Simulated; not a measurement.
CHBClSi: results and run times by method

CHBClSi (SMILES [SiH-]=C=BCl) has 5 atoms, and is taken here with a charge of −1 and with spin multiplicity 1. A run at the r²SCAN-D4/def2-SVPD level (99 basis functions) finished in 5.1 s, on 1 thread of an Intel Xeon at 2.5 GHz (Skylake/Cascade Lake). Every run below took under ten seconds.

Neighbour distances: B–Cl 1.79 Å, Si–C 1.79 Å, B–C 1.33 Å, Si–H 1.60 Å. Single points, computed with an electronic-structure code. Each run used 1 thread of an Intel Xeon at 2.5 GHz (Skylake/Cascade Lake).

Method     Basis                     Energy (hartree)  Wall time  Notes
r²SCAN-D4  def2-SVPD (99 functions)  −812.85693        5.1 s      no search from other starts
HF         STO-3G (29 functions)     −802.29529        0.90 s

No ratio is drawn from the two times, since the runs differ in settings.

The r²SCAN-D4/def2-SVPD run was launched with:
    dft run input.yaml --threads 1 --pin off --max-ram 2610MiB --events-out events.jsonl --progress --plain --runs-dir runs

Each time is the wall time of a single run on a shared host, where other jobs can slow it. The program was a development build of December 2026, and later builds may differ in speed. Unless noted, its times include a search for a lower state from other starts. The results hold for the settings shown, and need not be converged.
